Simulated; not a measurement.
# What PBE and HSE06 cost for In28P26

The system is a supercell of composition In28P26. A run at the HSE06 level (54 atoms, 1×1×1 shifted k mesh) took 50 s, on one NVIDIA H100 GPU and 4 threads of an AMD EPYC 7R13 (Zen 3), building on an earlier run. Every run below took under a minute.

Cell: 54 atoms, edges of 12.533 Å, angles of 60°, 25.78 Å³ per atom. Single points with forces, computed with an electronic-structure code. Settings: spin-polarised; total moment held. Each one ran with one NVIDIA H100 GPU and 4 threads of an AMD EPYC 7R13 (Zen 3).
- PBE (plane waves to 420 eV with PAW (an earlier set); 2×2×2 shifted mesh; started from an earlier run; also populations, field gradients and analysis of states): 18 s; gap 0.03 eV, largest force 0.028 eV/Å, net moment 2.00 μB
- r²SCAN (plane waves to 500 eV with PAW (an earlier set); 2×2×2 shifted mesh): 9.8 s; gap 0.21 eV, largest force 0.027 eV/Å, net moment 2.00 μB
- HSE06 (plane waves to 420 eV with PAW (an earlier set); 1×1×1 shifted mesh; started from an earlier run; also populations, field gradients and analysis of states): 50 s; largest force 0.822 eV/Å

No ratio to PBE is drawn for r²SCAN or HSE06, since the runs differ in settings. At one k point in this cell, the results of HSE06 may be off.

Times are wall-clock times, each measured once on a shared host, where other jobs can slow it. Other jobs may have used the GPU too. The program was a development build of December 2026, and later builds may differ in speed. With spin, its times can include a search for a lower state. Gaps lie between the cell's highest filled and lowest empty level on the k mesh. Results belong to these settings; their convergence is not shown here.
